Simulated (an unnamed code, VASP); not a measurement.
# What PBE and HSE06 cost for PbBiO2Br

The system is a crystal of composition PbBiO2Br. A run at the HSE06 level (10 atoms, 2×2×2 k mesh) took 7.3 min in VASP, with 4 MPI ranks on an AMD EPYC 9R14 (Zen 4).

Starting cell: 10 atoms, space group Cmcm, edges of 5.765, 5.712 and 6.987 Å, angles of 90°, 114.4° and 90°, 20.96 Å³ per atom. Relaxation of the atoms, computed with the unnamed code. Further output: DOS, Bader charges, populations and fields on a grid. Settings: plane waves to 420 eV with PAW; a 4×4×4 k mesh; no spin polarisation; started from an earlier run. PBE result: gap 1.86 eV.

Another cell: 10 atoms, space group Cmcm, edges of 5.759, 5.706 and 6.980 Å, angles of 90°, 114.4° and 90°, 20.89 Å³ per atom. Single point with forces, stress and fields on a grid, run with VASP 6.6.1. Settings: plane waves to 520 eV with PAW (Bi_d, Br, O, Pb_d); a 2×2×2 k mesh; no spin polarisation. HSE06 (PRECFOCK = Fast) took 7.3 min with 4 MPI ranks on an AMD EPYC 9R14 (Zen 4). Result: gap 2.60 eV, pressure −4.9 GPa, largest force 2.450 eV/Å.

The forces show that the atoms are well away from equilibrium. The time of HSE06 includes a first step with PBE, which took 25 s.

Each step of the HSE06 run was launched with `mpirun -np 4 vasp_std > vasp.out`.

Each time is the wall time of a single run on a host shared with other jobs, which makes it rough. Gaps are read on the k mesh, which can miss the band edges. The results hold for the settings shown, and need not be converged.
